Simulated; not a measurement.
Timings for LiMgBH: r²SCAN, CCSD(T) and more

LiMgBH has 4 atoms, and is taken here as neutral and with spin multiplicity 2. A run at the CCSD(T)/def2-TZVPP level (96 basis functions) took 56 s, on 1 thread of an Intel Xeon at 2.5 GHz (Skylake/Cascade Lake).

Neighbour distances: Mg–B 2.28 Å, Li–Mg 3.17 Å, Li–B 2.05 Å, B–H 1.23 Å. Single points, computed with an electronic-structure code. Settings: unrestricted. Each one ran with 1 thread of an Intel Xeon at 2.5 GHz (Skylake/Cascade Lake).

Method   Basis                      Energy (hartree)  Correlation energy (hartree)  Dipole (D)  Wall time  Notes
PBE0     def2-TZVPD (98 functions)  −232.77945        –                             4.81        12 s       also forces
CCSD(T)  def2-TZVPP (96 functions)  −232.59208        −0.36180                      –           56 s       2 frozen orbitals

No cost ratio is given, since the runs differ in settings. ⟨S²⟩ of the unrestricted determinant reaches 1.49, against 0.75 for a pure spin state. The T1 diagnostic reaches 0.058, so coupled cluster is less dependable here than usual.

Another geometry was used too. Neighbour distances: Mg–B 2.24 Å, Li–Mg 2.82 Å, Li–B 1.99 Å, B–H 1.21 Å. Single point, run with an electronic-structure code. Settings: def2-SVP (46 functions); unrestricted; no search from other starts. r²SCAN-D4 took 5.4 s on 1 thread of an Intel Xeon at 2.5 GHz (Skylake/Cascade Lake). Result: energy −232.78361 hartree.

⟨S²⟩ of the unrestricted determinant reaches 1.09, against 0.75 for a pure spin state.

The CCSD(T)/def2-TZVPP run was launched with:
    dft run input.yaml --threads 1 --pin off --max-ram 2610MiB --events-out events.jsonl --progress --plain --runs-dir runs

Times are wall-clock times, each measured once on a shared host, where other jobs can slow it. The times of the program are those of a development build of December 2026. Unless noted, its times include a search for a lower state from other starts. Results belong to these settings; their convergence is not shown here.
